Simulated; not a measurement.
Timings for InH2: PBE, CCSD(T) and more

InH2 (SMILES [InH2]) has 3 atoms, and is taken here as neutral and with spin multiplicity 4, which need not be its ground state. A run at the CCSD(T)/def2-TZVPP level (78 basis functions) needed 11 s, on 1 thread of an Arm Neoverse V2. Every run below took under a minute.

Neighbour distances: In–H 1.76 Å. Single points, computed with an electronic-structure code. Settings: unrestricted. Each run used 1 thread of an Arm Neoverse V2.

Method    Basis                      Energy (hartree)  Correlation energy (hartree)  Wall time  Notes
PBE       def2-TZVPP (78 functions)  −191.12468        –                             3.9 s      core potential
revPBE    def2-TZVPP (78 functions)  −191.18239        –                             3.9 s      core potential
r²SCAN    def2-TZVPP (78 functions)  −191.20159        –                             8.1 s      core potential
HF        def2-TZVPP (78 functions)  −190.18733        –                             2.3 s      core potential
B3LYP     def2-TZVPP (78 functions)  −191.19615        –                             5.4 s      core potential
HSE06     def2-TZVPP (78 functions)  −191.12214        –                             5.4 s      core potential
PBE0      def2-TZVPP (78 functions)  −191.12358        –                             5.1 s      core potential
B2PLYP    def2-TZVPP (78 functions)  −190.90367        –                             6.3 s      4 frozen orbitals; core potential
MP2       def2-TZVPP (78 functions)  −190.45658        −0.26926                      2.1 s      4 frozen orbitals; core potential
RPA@PBE0  def2-TZVPP (78 functions)  −190.55550        −0.38049                      6.9 s      4 frozen orbitals; core potential
CCSD(T)   def2-TZVPP (78 functions)  −190.47007        −0.28274                      11 s       4 frozen orbitals; core potential
full CI   STO-3G (29 functions)      −5683.82258       –                             0.76 s     18 frozen orbitals

No ratio to PBE/def2-TZVPP is drawn for the higher levels, because of different settings or searches for a lower state. MP2/def2-TZVPP gives 95 % of the correlation energy of CCSD(T)/def2-TZVPP.

The CCSD(T)/def2-TZVPP run was launched with:
    dft run molecule.yaml --threads 1 --pin off --max-ram 2610MiB --events-out events.jsonl --progress --plain --runs-dir runs

Times are wall-clock times, each measured once on a shared host, where other jobs can slow it. The program was a development build of December 2026, and later builds may differ in speed. Unless noted, its times include a search for a lower state from other starts. Results belong to these settings; their convergence is not shown here.
